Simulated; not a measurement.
# How long does PBE0 take for InN2H?

InN2H (SMILES [N-]1[NH][In+]1) has 4 atoms, and is taken here as neutral and with spin multiplicity 3, which need not be its ground state. A run at the PBE0/def2-TZVPD level (139 basis functions) took 37 s, on 1 thread of an AMD EPYC (Zen 3). Every run below took under a minute.

Neighbour distances: In–N 2.34 to 2.39 Å, N–N 1.23 Å, N–H 1.06 Å. Single point, computed with an electronic-structure code. Settings: def2-TZVPD (139 functions); unrestricted; core potential. PBE0 took 37 s on 1 thread of an AMD EPYC (Zen 3). Result: energy −300.07290 hartree.

Another geometry was used too. Neighbour distances: In–N 2.26 to 2.29 Å, N–N 1.24 Å, N–H 1.05 Å. Single point, run with an electronic-structure code. Settings: def2-SVP (59 functions); unrestricted; no search from other starts; core potential. r²SCAN-D4 took 6.9 s on 1 thread of an AMD EPYC (Zen 3). Result: energy −300.07041 hartree.

The PBE0/def2-TZVPD run was launched with `dft run input.yaml --threads 1 --pin off --max-ram 2610MiB --events-out events.jsonl --progress --plain --runs-dir runs`.

Each time is the wall time of a single run on a host shared with other jobs, which makes it rough. The times of the program are those of a development build of December 2026. Unless noted, its times include a search for a lower state from other starts. Results belong to these settings; their convergence is not shown here.
